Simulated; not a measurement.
# What PBE and PBE0 cost for Ni3H

Ni3H has 4 atoms, and is taken here with a charge of −1 and with spin multiplicity 3, which need not be its ground state. A run at the PBE0-D4/def2-TZVPD level (153 basis functions) finished in 61 s, on 4 threads of an Arm Neoverse V1. Every run below took under five minutes.

Neighbour distances: Ni–Ni 2.17 to 2.44 Å, Ni–H 1.51 Å. Single points, run with an electronic-structure code. Settings: def2-TZVPD (153 functions); unrestricted; no search from other starts. Hardware for each run: 4 threads of an Arm Neoverse V1.
- PBE-D4 (started from an earlier run): 15 s; energy −4524.95744 hartree
- r²SCAN-D4 (started from an earlier run): 45 s; energy −4525.57661 hartree
- PBE0-D4: 61 s; energy −4524.86520 hartree

No ratio to PBE-D4 is drawn for r²SCAN-D4 or PBE0-D4, because of different settings or a start from an earlier run. The highest filled level lies above zero in at least one run, where the extra charge is then held only by the finite basis. ⟨S²⟩ of the unrestricted determinant reaches 2.98, against 2.00 for a pure spin state.

The PBE0-D4 run was launched with `dft run in.yaml --threads 4 --pin off --events-out ev --progress --plain --max-ram 3916MiB`.

Each time is the wall time of a single run on a host shared with other jobs, which makes it rough. The program was a development build of December 2026, and later builds may differ in speed. The results hold for the settings shown, and need not be converged.
